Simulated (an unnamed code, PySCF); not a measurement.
# C5H8OSe at 4 levels of theory: results, times and hardware

C5H8OSe (SMILES O=C1CC[Se]CC1) has 15 atoms, and is taken here as neutral and with spin multiplicity 1. A run at the CCSD(T)/def2-SVP level (156 basis functions) finished in 62 s in the unnamed code, on 4 threads of an Arm Neoverse V1.

Neighbour distances: C–Se 1.97 Å, C–O 1.21 Å, C–C 1.53 Å, C–H 1.10 Å. Single points, run with the unnamed code. Each one ran with 4 threads of an Arm Neoverse V1.

| Method | Basis | Energy (hartree) | Correlation energy (hartree) | Wall time | Notes |
| --- | --- | --- | --- | --- | --- |
| MP2 | def2-TZVPP (346 functions) | −2670.14014 | −1.33540 | 27 s | 15 frozen orbitals |
| CCSD(T) | def2-SVP (156 functions) | −2669.39395 | −1.19265 | 62 s | 15 frozen orbitals |

No ratio is drawn from the two times, since the runs differ in settings.

Another geometry was used too. Neighbour distances: C–Se 1.98 Å, C–O 1.20 Å, C–C 1.51 to 1.52 Å, C–H 1.09 to 1.10 Å. Single point, computed with PySCF 2.14.0 (with in-house routines). Settings: pcSseg-1 (183 functions); density fitting. PBE0 result: energy −2671.23715 hartree, HOMO–LUMO gap 5.71 eV, dipole 1.32 D.

Another geometry was used too. Neighbour distances: C–Se 1.98 Å, C–O 1.20 Å, C–C 1.51 to 1.52 Å, C–H 1.09 Å. Single point, run with the unnamed code. Settings: def2-SVP (156 functions); no search from other starts. r²SCAN-D4 took 2.7 s on 4 threads of an Arm Neoverse V1. Result: energy −2671.46996 hartree.

The CCSD(T)/def2-SVP run was launched with `dft run input.yaml --threads 4 --pin off --max-ram 7830MiB --events-out events.jsonl --progress --plain --runs-dir runs`.

Each time is the wall time of a single run on a host shared with other jobs, which makes it rough. The times of the unnamed code are those of a development build of December 2026. Unless noted, its times include a search for a lower state from other starts. The results hold for the settings shown, and need not be converged.
